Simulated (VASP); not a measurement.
# AgZn11S12: results and run times by method

The system is a supercell of composition AgZn11S12 with a charge of −1 per cell. A run at the r²SCAN level (24 atoms, 3×3×2 k mesh) took 5.0 min in VASP, on one NVIDIA H100 GPU and 1 MPI rank on an AMD EPYC 7R13 (Zen 3).

Cell: 24 atoms, edges of 6.621, 6.621 and 12.520 Å, angles of 90°, 90° and 120°, 19.81 Å³ per atom. Single points with forces and stress, run with VASP 6.6.1. Settings: a 3×3×2 k mesh; no spin polarisation.
- PBE (plane waves to 520 eV with PAW (Ag, S, Zn)): 9.0 min with 1 MPI rank on an Intel Xeon Platinum 8488C (Sapphire Rapids); largest force 0.019 eV/Å
- r²SCAN (plane waves to 440 eV with PAW (Ag, S, Zn); also field gradients): 5.0 min on one NVIDIA H100 GPU and 1 MPI rank on an AMD EPYC 7R13 (Zen 3); largest force 0.097 eV/Å

No cost ratio is given, since the runs differ in hardware and settings. The time of r²SCAN includes a first step with PBE, which took 1.8 min.

Each step of the r²SCAN run was launched with `mpirun -np 1 vasp_std > vasp.out`.

Times are wall-clock times, each measured once on a shared host, where other jobs can slow it. Other jobs may have used the GPU too. The results hold for the settings shown, and need not be converged.
